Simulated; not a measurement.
# Zn4SO3: results and run times by method

The system is a crystal of composition Zn4SO3. A run at the r²SCAN level (8 atoms, 6×6×6 k mesh) finished in 13 s, on 2 threads of an Arm Neoverse V2. Every run below took under a minute.

Cell: 8 atoms, space group P-43m, edges of 4.756 Å, angles of 90°, 13.45 Å³ per atom. Single points with forces, stress and bands on a path, run with an electronic-structure code. Settings: a 6×6×6 k mesh; no spin polarisation. Hardware for each run: 2 threads of an Arm Neoverse V2.

| Method | Basis | Gap (eV) | Pressure (GPa) | Largest force (eV/Å) | Wall time |
| --- | --- | --- | --- | --- | --- |
| PBE | PAW, 420 eV | 0.45 | 4.7 | 0.063 | 5.5 s |
| r²SCAN | PAW, 500 eV | 0.88 | 0.0 | 0.001 | 13 s |

No cost ratio is given, since the runs differ in settings.

The r²SCAN run was launched with `dft run input.yaml --threads 2 --pin off --max-ram 3686MiB --backend cpu --events-out ev --progress --plain --runs-dir out`.

Times are wall-clock times, each measured once on a shared host, where other jobs can slow it. The times of the program are those of a development build of December 2026. Gaps are read on the k mesh, which can miss the band edges. Results belong to these settings; their convergence is not shown here.
